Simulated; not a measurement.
What PBE and PBE0 cost for CuN2H8O2

CuN2H8O2 has 13 atoms, and is taken here with a charge of −1 and with spin multiplicity 3, which need not be its ground state. A run at the PBE0-D4/def2-TZVPD level (274 basis functions) finished in 27 s, on 4 threads of an Arm Neoverse N1.

Neighbour distances: Cu–O 1.88 Å, Cu–N 2.09 Å, O–H 0.97 Å, N–H 1.02 to 1.04 Å. Single points, computed with an electronic-structure code. Settings: def2-TZVPD (274 functions); unrestricted; no search from other starts. Each run used 4 threads of an Arm Neoverse N1.

Method   Energy (hartree)  Wall time  Notes
PBE-D4   −1904.91601       15 s       started from an earlier run
LC-ωPBE  −1905.07038       40 s       started from an earlier run
PBE0-D4  −1904.90663       27 s

No ratio to PBE-D4 is drawn for LC-ωPBE or PBE0-D4, because of different settings or a start from an earlier run. The highest filled level lies above zero in at least one run, where the extra charge is then held only by the finite basis.

The PBE0-D4 run was launched with:
    dft run in.yaml --threads 4 --pin off --events-out ev --progress --plain --max-ram 4787MiB

Times are wall-clock times, each measured once on a host shared with other jobs, which makes it rough. The program was a development build of December 2026, and later builds may differ in speed. Results belong to these settings; their convergence is not shown here.
